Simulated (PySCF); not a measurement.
C3H7F2S at 2 levels of theory: results, times and hardware

C3H7F2S (SMILES C[S+](CF)CF) has 13 atoms, and is taken here with a charge of +1 and with spin multiplicity 1. An NMR calculation at the PBE0/pcSseg-1 level (144 basis functions) finished in 18 s in PySCF, on 1 thread of an Arm Neoverse V1. Every run below took under a minute.

Neighbour distances: C–S 1.80 to 1.87 Å, C–F 1.34 Å, C–H 1.09 to 1.10 Å. NMR calculations with field gradients, computed with PySCF 2.14.0 (with in-house routines). Settings: pcSseg-1 (144 functions); density fitting. Hardware for each run: 1 thread of an Arm Neoverse V1.

Method  Mean C shielding (ppm)  Mean H shielding (ppm)  HOMO–LUMO gap (eV)  Wall time  Notes
KT2     114.7                   26.43                   6.72                12 s       continuum solvent, acetone
PBE0    117.4                   26.64                   9.10                18 s       also fields on a grid

No cost ratio is given, since the runs differ in settings.

Times are wall-clock times, each measured once on a shared host, where other jobs can slow it. Results belong to these settings; their convergence is not shown here.
